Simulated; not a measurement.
# How long does PBE0 take for C20H4CoF8N4?

C20H4CoF8N4 has 37 atoms, and is taken here with a charge of +1 and with spin multiplicity 1. A run at the PBE0-D4/def2-SVP level (499 basis functions) took 24 s, on one NVIDIA H100 GPU and 2 threads of an AMD EPYC 7R13 (Zen 3).

Neighbour distances include: Co–N 1.97 Å, C–F 1.33 Å, C–N 1.38 Å, C–C 1.37 to 1.45 Å. Single points, computed with an electronic-structure code. Settings: def2-SVP (499 functions); no search from other starts; density fitting. Each run used one NVIDIA H100 GPU and 2 threads of an AMD EPYC 7R13 (Zen 3).
- PBE-D4 (started from an earlier run): 9.5 s; energy −3161.30147 hartree
- r²SCAN-D4 (started from an earlier run): 12 s; energy −3162.45836 hartree
- PBE0-D4: 24 s; energy −3161.22991 hartree, HOMO–LUMO gap 0.92 eV

No ratio to PBE-D4 is drawn for r²SCAN-D4 or PBE0-D4, because of different settings or a start from an earlier run.

The PBE0-D4 run was launched with `dft run in.yaml --threads 2 --pin off --events-out ev --progress --plain --max-ram 22528MiB --backend cuda --devices 0, --max-vram 18GiB`.

Times are wall-clock times, each measured once on a shared host, where other jobs can slow it. Other jobs may have used the GPU too. The times of the program are those of a development build of December 2026. The results hold for the settings shown, and need not be converged.
